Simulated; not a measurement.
# Timings for LaZn4: PBE and r²SCAN

The system is a crystal of composition LaZn4. A relaxation of cell and atoms at the r²SCAN level (10 atoms, 5×5×5 k mesh) took 90 s, on 4 threads of an Intel Xeon Platinum 8488C (Sapphire Rapids).

Starting cell: 10 atoms, space group Cmcm, edges of 6.053, 6.053 and 6.122 Å, angles of 90°, 90° and 116.8°, 20.01 Å³ per atom. Relaxation of cell and atoms, computed with an electronic-structure code. Settings: plane waves to 500 eV with PAW (an earlier set); a 5×5×5 k mesh; no spin polarisation. r²SCAN took 90 s on 4 threads of an Intel Xeon Platinum 8488C (Sapphire Rapids). Result: relaxed volume 19.34 Å³/atom, no gap.

The cell is the same as at the start above. Single point with forces, stress, Bader charges and fields on a grid, computed with an electronic-structure code. Settings: plane waves to 420 eV with PAW; a 6×6×6 k mesh; no spin polarisation. PBE took 57 s on 2 threads of an Intel Xeon Platinum 8488C (Sapphire Rapids). Result: no gap, pressure −0.5 GPa, largest force 0.064 eV/Å.

The r²SCAN run was launched with `dft run input.yaml --threads 4 --pin off --max-ram 10240MiB --backend cpu --events-out ev --progress --plain --runs-dir out`.

Each time is the wall time of a single run on a host shared with other jobs, which makes it rough. The program was a development build of December 2026, and later builds may differ in speed. Results belong to these settings; their convergence is not shown here.
